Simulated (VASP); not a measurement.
# What PBE and HSE06 cost for AcC

The system is a crystal of composition AcC. A run at the HSE06 level (2 atoms, 6×6×6 k mesh) needed 28 min in VASP, with 1 MPI rank on an AMD EPYC (Zen 5).

Cell: 2 atoms, space group F-43m, edges of 4.261 Å, angles of 60°, 27.35 Å³ per atom. Single points, computed with VASP 6.6.1. Settings: no spin polarisation.
- PBE (plane waves to 520 eV with PAW (Ac, C); 6×6×6 mesh; also fields on a grid): 37 s with 1 MPI rank on an Intel Xeon Platinum 8488C (Sapphire Rapids); no gap, pressure −0.1 GPa
- r²SCAN (plane waves to 800 eV with PAW (Ac, C); 10×10×10 mesh): 3.5 min with 1 MPI rank on an Intel Xeon; no gap, pressure −0.1 GPa
- HSE06 (plane waves to 520 eV with PAW (Ac, C); 6×6×6 mesh): 28 min with 1 MPI rank on an AMD EPYC (Zen 5); no gap, pressure −0.7 GPa

No ratio to PBE is drawn for r²SCAN or HSE06, since the runs differ in hardware and settings. The times of r²SCAN and HSE06 include a first step with PBE, which took 61 s and 10 s.

Each step of the HSE06 run was launched with `mpirun -np 1 vasp_std > vasp.out`.

Each time is the wall time of a single run on a shared host, where other jobs can slow it. Results belong to these settings; their convergence is not shown here.
